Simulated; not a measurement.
# What revPBE0 and RPA@HF cost for CH9AlSi2

CH9AlSi2 has 13 atoms, and is taken here with a charge of −1 and with spin multiplicity 2. A run at the RPA@HF/aug-cc-pVDZ level (185 basis functions) finished in 32 s, on 4 threads of an Intel Xeon Platinum 8259CL (Cascade Lake). Every run below took under a minute.

Neighbour distances include: Al–Si 2.66 Å, Si–C 1.85 Å, Al–C 1.98 Å, Si–H 1.48 to 1.54 Å. Single point, run with an electronic-structure code. Settings: def2-mTZVPP (140 functions); unrestricted. revPBE0-D3(BJ)-ATM took 5.5 s on 4 threads of an Intel Xeon Platinum 8259CL (Cascade Lake). Result: energy −864.76794 hartree.

Another geometry was used too. Neighbour distances include: Al–Si 2.66 Å, Si–C 1.79 to 1.87 Å, Al–C 1.95 Å, Si–H 1.47 to 1.53 Å. The geometry need not be a minimum. Single point, run with an electronic-structure code. Settings: aug-cc-pVDZ (185 functions); unrestricted. RPA@HF (16 frozen orbitals) took 32 s on 4 threads of an Intel Xeon Platinum 8259CL (Cascade Lake). Result: energy −863.43664 hartree, correlation energy −0.59626 hartree.

The RPA@HF/aug-cc-pVDZ run was launched with `dft run in.yaml --threads 4 --pin off --events-out ev --progress --plain --max-ram 10444MiB`.

Each time is the wall time of a single run on a host shared with other jobs, which makes it rough. The program was a development build of December 2026, and later builds may differ in speed. Unless noted, its times include a search for a lower state from other starts. Results belong to these settings; their convergence is not shown here.
